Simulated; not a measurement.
# Al7H5: results and run times by method

Al7H5 has 12 atoms, and is taken here as neutral and with spin multiplicity 3, which need not be its ground state. A run at the PBE0-D4/def2-TZVPD level (346 basis functions) took 3.2 min, on 4 threads of an Arm Neoverse V2.

Neighbour distances: Al–Al 2.50 to 2.82 Å, Al–H 1.61 to 1.62 Å. Single points, computed with an electronic-structure code. Settings: def2-TZVPD (346 functions); unrestricted; no search from other starts. Each one ran with 4 threads of an Arm Neoverse V2.

| Method | Energy (hartree) | Wall time | Notes |
| --- | --- | --- | --- |
| PBE-D4 | −1699.14429 | 42 s | started from an earlier run |
| LC-ωPBE | −1699.43258 | 60 s | started from an earlier run |
| PBE0-D4 | −1699.29223 | 3.2 min |  |

No ratio to PBE-D4 is drawn for LC-ωPBE or PBE0-D4, because of different settings or a start from an earlier run.

The PBE0-D4 run was launched with `dft run in.yaml --threads 4 --pin off --events-out ev --progress --plain --max-ram 6963MiB`.

Times are wall-clock times, each measured once on a shared host, where other jobs can slow it. The times of the program are those of a development build of December 2026. The results hold for the settings shown, and need not be converged.
